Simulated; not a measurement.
Timings for CHGa: PBE, CCSDT(Q) and more

CHGa has 3 atoms, and is taken here as neutral and with spin multiplicity 1. A run at the CCSDT(Q)/cc-pVTZ level (87 basis functions) finished in 4.1 s, on one NVIDIA H100 GPU and 2 threads of an AMD EPYC 7R13 (Zen 3). Every run below took under a minute.

Neighbour distances: Ga–C 1.90 Å, Ga–H 1.57 Å. Single points, run with an electronic-structure code.

Method    Basis                       Energy (hartree)  Correlation energy (hartree)  Dipole (D)  Wall time  Hardware                                            Notes
LDA       cc-pVTZ (87 functions)      −1959.97594       –                             –           4.9 s      1 thread, AMD EPYC 7R13 (Zen 3)                     unrestricted
PBE       cc-pVTZ (87 functions)      −1963.04443       –                             –           10 s       1 thread, AMD EPYC 7R13 (Zen 3)                     unrestricted
r²SCAN    cc-pVTZ (87 functions)      −1963.35537       –                             3.18        12 s       1 thread, AMD EPYC 7R13 (Zen 3)                     unrestricted; also forces
HF        cc-pVTZ (87 functions)      −1961.54588       –                             –           10 s       1 thread, AMD EPYC 7R13 (Zen 3)                     unrestricted
B3LYP     cc-pVTZ (87 functions)      −1963.44064       –                             –           8.5 s      1 thread, AMD EPYC 7R13 (Zen 3)                     unrestricted
PBE0      cc-pVTZ (87 functions)      −1963.08115       –                             3.38        8.0 s      1 thread, AMD EPYC 7R13 (Zen 3)                     unrestricted; also forces
ωB97M-V   cc-pVTZ (87 functions)      −1963.25568       –                             3.45        26 s       1 thread, AMD EPYC 7R13 (Zen 3)                     unrestricted; also forces
B2PLYP    cc-pVTZ (87 functions)      −1962.93417       –                             –           10 s       1 thread, AMD EPYC 7R13 (Zen 3)                     15 frozen orbitals; unrestricted
RPA@PBE   cc-pVTZ (87 functions)      −1961.86787       −0.35863                      –           13 s       1 thread, AMD EPYC 7R13 (Zen 3)                     15 frozen orbitals; unrestricted
CCSD(T)   cc-pVTZ (87 functions)      −1961.73847       −0.23582                      –           8.0 s      1 thread, AMD EPYC 7R13 (Zen 3)                     15 frozen orbitals; also forces
CCSD(T)   def2-QZVPP (176 functions)  −1961.75372       −0.24547                      –           12 s       1 × NVIDIA H100 + 2 threads, AMD EPYC 7R13 (Zen 3)  15 frozen orbitals
CCSDT(Q)  cc-pVTZ (87 functions)      −1961.74557       −0.24291                      –           4.1 s      1 × NVIDIA H100 + 2 threads, AMD EPYC 7R13 (Zen 3)  15 frozen orbitals

No ratio to PBE/cc-pVTZ is drawn for the higher levels, because of different hardware or settings or searches for a lower state. ⟨S²⟩ of the unrestricted determinant reaches 1.01, against 0.00 for a pure spin state. CCSDT(Q)/cc-pVTZ lies 7.10 millihartree below CCSD(T)/cc-pVTZ.

The CCSDT(Q)/cc-pVTZ run was launched with:
    dft run in.yaml --threads 2 --pin off --events-out ev --progress --plain --max-ram 16896MiB --backend cuda --devices 0, --max-vram 18GiB

Times are wall-clock times, each measured once on a shared host, where other jobs can slow it. Other jobs may have used the GPU too. The program was a development build of December 2026, and later builds may differ in speed. Unless noted, its times include a search for a lower state from other starts. The results hold for the settings shown, and need not be converged.
